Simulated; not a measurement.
# Li15Nb16CoO48 at 2 levels of theory: results, times and hardware

The system is a supercell of composition Li15Nb16CoO48 with a charge of −1 per cell. A run at the r²SCAN level (80 atoms, 1×1×1 k mesh) finished in 19 s, on 8 threads of an AMD EPYC 9R45 (Zen 5). Every run below took under a minute.

Cell: 80 atoms, edges of 11.101 Å, angles of 55.7°, 10.90 Å³ per atom. Single points with forces, run with an electronic-structure code. Settings: a 1×1×1 k mesh; spin-polarised; total moment held. Each run used 8 threads of an AMD EPYC 9R45 (Zen 5).
- PBE (plane waves to 420 eV with PAW (an earlier set); started from an earlier run): 2.7 s; gap 0.24 eV, largest force 0.032 eV/Å, net moment 1.00 μB
- r²SCAN (plane waves to 500 eV with PAW (an earlier set)): 19 s; gap 0.37 eV, net moment 1.00 μB

No cost ratio is given, since the runs differ in settings.

The r²SCAN run was launched with `dft run input.yaml --threads 8 --pin off --max-ram 19783MiB --backend cpu --events-out ev --progress --plain --runs-dir out`.

Times are wall-clock times, each measured once on a host shared with other jobs, which makes it rough. The times of the program are those of a development build of December 2026. With spin, its times can include a search for a lower state. Gaps lie between the cell's highest filled and lowest empty level on the k mesh. The 1×1×1 mesh is coarse, and a denser one would cost more. Some runs may not have reached the lowest state. Results belong to these settings; their convergence is not shown here.
